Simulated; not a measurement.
Li3H3 at 11 levels of theory: results, times and hardware

Li3H3 has 6 atoms, and is taken here with a charge of −1 and with spin multiplicity 2. A run at the CCSD(T)/def2-TZVPPD level (117 basis functions) needed 8.0 s, on 4 threads of an Arm Neoverse V1, building on an earlier run. Every run below took under ten seconds.

Neighbour distances: Li–Li 2.45 to 3.04 Å, Li–H 1.76 to 1.98 Å. Single points, computed with an electronic-structure code. Settings: unrestricted; no search from other starts. Each run used 4 threads of an Arm Neoverse V1.

Method      Basis                        Energy (hartree)  Correlation energy (hartree)  Wall time  Notes
BLYP-D4     def2-TZVPD (78 functions)    −24.36484         –                             0.85 s     started from an earlier run
PBE-D4      def2-TZVPD (78 functions)    −24.29158         –                             0.75 s     started from an earlier run
B97M-V      def2-TZVPD (78 functions)    −24.46420         –                             3.5 s      started from an earlier run
r²SCAN-D4   def2-TZVPD (78 functions)    −24.34654         –                             1.4 s      started from an earlier run
HF          def2-TZVPD (78 functions)    −24.08401         –                             0.20 s     started from an earlier run
B3LYP-D4    6-31G (33 functions)         −24.38655         –                             0.55 s
LC-ωPBE     def2-TZVPD (78 functions)    −24.33364         –                             1.4 s      started from an earlier run
r²SCAN0-D4  def2-TZVPD (78 functions)    −24.34489         –                             1.6 s      started from an earlier run
MP2         def2-TZVPD (78 functions)    −24.25446         −0.17045                      0.25 s     no frozen orbitals; started from an earlier run
RPA@PBE     def2-TZVPD (78 functions)    −24.47256         −0.40271                      1.0 s      no frozen orbitals; started from an earlier run
CCSD(T)     def2-TZVPPD (117 functions)  −24.31157         −0.22498                      8.0 s      no frozen orbitals; started from an earlier run

No ratio to PBE-D4/def2-TZVPD is drawn for the higher levels, because of different settings or a start from an earlier run. The highest filled level lies above zero in at least one run, where the extra charge is then held only by the finite basis.

The CCSD(T)/def2-TZVPPD run was launched with:
    dft run in.yaml --threads 4 --pin off --events-out ev --progress --plain --max-ram 3916MiB

Times are wall-clock times, each measured once on a shared host, where other jobs can slow it. The program was a development build of December 2026, and later builds may differ in speed. The results hold for the settings shown, and need not be converged.
